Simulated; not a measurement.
# The cost of calculations on C2H7BOSi

C2H7BOSi has 12 atoms, and is taken here with a charge of +1 and with spin multiplicity 2. A run at the B2GP-PLYP/def2-SVPD level (163 basis functions) needed 20 s, on 4 threads of an Arm Neoverse V2. Every run below took under a minute.

Neighbour distances include: Si–O 1.66 Å, B–Si 2.00 Å, C–O 1.35 Å, C–C 1.32 Å. Single point with forces, computed with an electronic-structure code. Settings: def2-TZVPD (257 functions); restricted open-shell. r²SCAN50 took 22 s on 4 threads of an Arm Neoverse V2. Result: energy −469.51802 hartree.

Another geometry was used too. Neighbour distances include: Si–O 1.59 Å, B–Si 2.20 Å, C–O 1.29 Å, C–C 1.31 Å. No bond of normal length joins C2H6BOSi and H, which come within 1.47 Å. The geometry need not be a minimum. Single point with forces, computed with an electronic-structure code. Settings: def2-SVPD (163 functions); unrestricted; no search from other starts. B2GP-PLYP (9 frozen orbitals) took 20 s on 4 threads of an Arm Neoverse V2. Result: energy −468.59626 hartree.

The B2GP-PLYP/def2-SVPD run was launched with `dft run in.yaml --threads 4 --pin off --events-out ev --progress --plain --max-ram 10444MiB`.

Each time is the wall time of a single run on a shared host, where other jobs can slow it. The times of the program are those of a development build of December 2026. Unless noted, its times include a search for a lower state from other starts. The results hold for the settings shown, and need not be converged.
